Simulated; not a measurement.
# The cost of calculations on CHCaFO

CHCaFO (SMILES F[C]1=[O+][CaH-]1) has 5 atoms, and is taken here as neutral and with spin multiplicity 1. A run at the r²SCAN-D4/def2-SVP level (71 basis functions) needed 2.0 s, on 1 thread of an Arm Neoverse V2. Every run below took under ten seconds.

Neighbour distances include: Ca–O 2.02 Å, Ca–C 2.22 Å, C–F 1.40 Å, C–O 1.23 Å. Single points, computed with an electronic-structure code. Each run used 1 thread of an Arm Neoverse V2.
- r²SCAN-D4 (def2-SVP, 71 functions; no search from other starts): 2.0 s; energy −890.93153 hartree
- HF (STO-3G, 29 functions): 0.16 s; energy −879.70631 hartree

No cost ratio is given, since the runs differ in settings.

The r²SCAN-D4/def2-SVP run was launched with `dft run input.yaml --threads 1 --pin off --max-ram 2610MiB --events-out events.jsonl --progress --plain --runs-dir runs`.

Times are wall-clock times, each measured once on a host shared with other jobs, which makes it rough. The times of the program are those of a development build of December 2026. Unless noted, its times include a search for a lower state from other starts. The results hold for the settings shown, and need not be converged.
